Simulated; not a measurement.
# TiSn3O8: results and run times by method

The system is a periodic cell of composition TiSn3O8. A run at the HSE06 level (72 atoms, 1×1×1 shifted k mesh) finished in 45 s, on one NVIDIA H100 GPU and 4 threads of an AMD EPYC 7R13 (Zen 3). Every run below took under a minute.

Cell: 72 atoms, space group P1, edges of 9.456, 9.448 and 9.455 Å, angles of 90°, 11.73 Å³ per atom. Single point with forces, populations and analysis of states, computed with an electronic-structure code. Settings: plane waves to 420 eV with PAW; a 1×1×1 shifted k mesh; no spin polarisation; symmetry off. HSE06 took 45 s on one NVIDIA H100 GPU and 4 threads of an AMD EPYC 7R13 (Zen 3). Result: gap 4.33 eV, largest force 0.183 eV/Å.

Starting cell: 72 atoms, space group P1, edges of 9.449, 9.449 and 9.431 Å, angles of 90°, 11.70 Å³ per atom. Relaxation of the atoms and part of the cell, computed with an electronic-structure code. Further output: populations. Settings: plane waves to 420 eV with PAW; a 1×1×1 shifted k mesh; no spin polarisation; symmetry off. PBEsol took 24 s on one NVIDIA H100 GPU and 4 threads of an AMD EPYC 7R13 (Zen 3). Result: relaxed volume 11.73 Å³/atom, gap 2.49 eV.

The HSE06 run was launched with `dft run in.yaml --threads 4 --pin off --max-ram 61750MiB --runs-dir r --events-out ev --progress --plain --backend cuda --devices 0, --max-vram 37GiB`.

Each time is the wall time of a single run on a host shared with other jobs, which makes it rough. Other jobs may have used the GPU too. The times of the program are those of a development build of December 2026. Gaps are read on the k mesh, which can miss the band edges. Results belong to these settings; their convergence is not shown here.
